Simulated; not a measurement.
# The cost of calculations on Ru2Cl6

Ru2Cl6 has 8 atoms, and is taken here as neutral and with spin multiplicity 1. A run at the MP2/def2-TZVP level (302 basis functions) needed 63 s, on 4 threads of an Intel Xeon 6975P-C (Granite Rapids), building on an earlier run.

Neighbour distances: Ru–Ru 2.14 Å, Ru–Cl 2.25 to 2.46 Å. Single points, run with an electronic-structure code. Settings: no search from other starts. Hardware for each run: 4 threads of an Intel Xeon 6975P-C (Granite Rapids).

| Method | Basis | Energy (hartree) | Correlation energy (hartree) | HOMO–LUMO gap (eV) | Wall time | Notes |
| --- | --- | --- | --- | --- | --- | --- |
| PBE-D4 | def2-TZVP (302 functions) | −2950.30680 | – | 0.28 | 3.2 s | core potential; started from an earlier run |
| revPBE-D4 | def2-TZVP (302 functions) | −2951.00081 | – | 0.29 | 3.2 s | core potential; started from an earlier run |
| r²SCAN-D4 | def2-TZVP (302 functions) | −2951.24132 | – | 0.45 | 8.0 s | core potential; started from an earlier run |
| HF | STO-3G (108 functions) | −11523.14202 | – | 9.97 | 4.1 s |  |
| PBE0-D3(BJ)-ATM | STO-3G (108 functions) | −11529.39347 | – | – | 1.4 s |  |
| MP2 | def2-TZVP (302 functions) | −2947.47303 | −2.21614 | – | 63 s | 30 frozen orbitals; core potential; started from an earlier run |

No ratio to PBE-D4/def2-TZVP is drawn for r²SCAN-D4/def2-TZVP, PBE0-D3(BJ)-ATM/STO-3G or MP2/def2-TZVP, because of different settings or a start from an earlier run.

The MP2/def2-TZVP run was launched with `dft run in.yaml --threads 4 --pin off --events-out ev --progress --plain --max-ram 6963MiB`.

Times are wall-clock times, each measured once on a host shared with other jobs, which makes it rough. The program was a development build of December 2026, and later builds may differ in speed. Results belong to these settings; their convergence is not shown here.
